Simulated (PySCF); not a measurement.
# C6H13NP at 2 levels of theory: results, times and hardware

C6H13NP (SMILES CCCC[PH2+]CC#N) has 21 atoms, and is taken here with a charge of +1 and with spin multiplicity 1. An NMR calculation at the PBE0/pcSseg-1 level (208 basis functions) took 34 s in PySCF, on 1 thread of an Arm Neoverse V1. Every run below took under a minute.

Neighbour distances include: C–P 1.81 to 1.83 Å, C–N 1.16 Å, C–C 1.45 to 1.53 Å, P–H 1.41 Å. NMR calculations, computed with PySCF 2.14.0 (with in-house routines). Settings: pcSseg-1 (208 functions); density fitting. Hardware for each run: 1 thread of an Arm Neoverse V1.
- KT2: 51 s; mean C shielding 148.9 ppm, mean H shielding 28.54 ppm, HOMO–LUMO gap 5.75 eV
- PBE0 (continuum solvent, water): 34 s; mean C shielding 148.2 ppm, mean H shielding 28.63 ppm, HOMO–LUMO gap 8.74 eV

No cost ratio is given, since the runs differ in settings.

Times are wall-clock times, each measured once on a host shared with other jobs, which makes it rough. The results hold for the settings shown, and need not be converged.
